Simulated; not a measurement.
# Timings for AlSi2H3O: PBE, CCSD(T) and more

AlSi2H3O has 7 atoms, and is taken here as neutral and with spin multiplicity 1. A run at the CCSD(T)/def2-TZVPP level (199 basis functions) needed 23 s, on 2 threads of an Intel Xeon 6975P-C (Granite Rapids). Every run below took under a minute.

Neighbour distances include: Si–Si 2.16 Å, Al–Si 2.33 to 2.34 Å, Si–O 1.64 Å, Si–H 1.50 Å. Single points, computed with an electronic-structure code. Settings: def2-TZVPP (199 functions). Each one ran with 2 threads of an Intel Xeon 6975P-C (Granite Rapids).
- PBE-D4: 1.9 s; energy −897.98757 hartree
- r²SCAN-D4: 3.5 s; energy −898.37433 hartree
- B3LYP-D4: 2.6 s; energy −898.55527 hartree
- PBE0-D4: 3.0 s; energy −898.05684 hartree, HOMO–LUMO gap 4.78 eV
- ωB97M-V: 8.0 s; energy −898.39855 hartree
- CCSD(T) (16 frozen orbitals): 23 s; energy −897.02325 hartree, correlation energy −0.60287 hartree

At the same numerical settings on the same kind of machine, r²SCAN-D4 took about 1.9 times as long as PBE-D4, ωB97M-V about 4.3 times and CCSD(T) about 12 times.

The CCSD(T) run was launched with `dft run in.yaml --threads 2 --pin off --events-out ev --progress --plain --max-ram 4352MiB`.

Each time is the wall time of a single run on a shared host, where other jobs can slow it. The program was a development build of December 2026, and later builds may differ in speed. Unless noted, its times include a search for a lower state from other starts. The results hold for the settings shown, and need not be converged.
